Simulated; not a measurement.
# CH11AlN2Si2: results and run times by method

CH11AlN2Si2 (SMILES [NH2][AlH][N]([SiH3])C[SiH3]) has 17 atoms, and is taken here as neutral and with spin multiplicity 1. A geometry optimisation at the B3LYP/6-31G level (88 basis functions) finished in 4.7 min, on 1 thread of an Arm Neoverse V1. Every run below took under ten minutes.

Neighbour distances at the start include: Si–N 1.85 Å, Al–N 1.90 to 1.93 Å, Si–C 1.90 Å, C–N 1.44 Å. Geometry optimisations, computed with an electronic-structure code.

| Method | Basis | Energy (hartree) | Dipole (D) | Wall time | Hardware |
| --- | --- | --- | --- | --- | --- |
| r²SCAN-D4 | STO-3G (53 functions) | −964.01966 | 1.01 | 5.3 min | 1 thread, Intel Xeon Platinum 8259CL (Cascade Lake) |
| B3LYP | 6-31G (88 functions) | −975.58338 | 1.48 | 4.7 min | 1 thread, Arm Neoverse V1 |

No ratio is drawn from the two times, since the runs differ in hardware and settings.

The B3LYP/6-31G run was launched with `dft run input.yaml --threads 1 --pin off --max-ram 2048MiB --backend cpu --events-out ev --progress --plain --runs-dir out`.

Each time is the wall time of a single run on a host shared with other jobs, which makes it rough. The program was a development build of December 2026, and later builds may differ in speed. Unless noted, its times include a search for a lower state from other starts. Results belong to these settings; their convergence is not shown here.
